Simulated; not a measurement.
# How long does r²SCAN take for C2H7Te?

C2H7Te has 10 atoms, and is taken here with a charge of +1 and with spin multiplicity 1. A run at the r²SCAN-D4/def2-SVP level (89 basis functions) took 1.5 s, on 2 threads of an Arm Neoverse V1.

Neighbour distances: C–Te 2.14 Å, C–C 1.32 Å, Te–H 1.63 to 1.64 Å, C–H 1.08 Å. No bond of normal length joins C2H5Te, H and H, which come within 0.84 Å. Single points, run with an electronic-structure code. Each one ran with 2 threads of an Arm Neoverse V1.
- r²SCAN-D4 (def2-SVP, 89 functions; no search from other starts; core potential): 1.5 s; energy −348.04730 hartree
- HF (STO-3G, 44 functions): 0.26 s; energy −6625.66312 hartree

No ratio is drawn from the two times, since the runs differ in settings.

The r²SCAN-D4/def2-SVP run was launched with `dft run input.yaml --threads 2 --pin off --max-ram 4350MiB --events-out events.jsonl --progress --plain --runs-dir runs`.

Each time is the wall time of a single run on a shared host, where other jobs can slow it. The program was a development build of December 2026, and later builds may differ in speed. Unless noted, its times include a search for a lower state from other starts. Results belong to these settings; their convergence is not shown here.
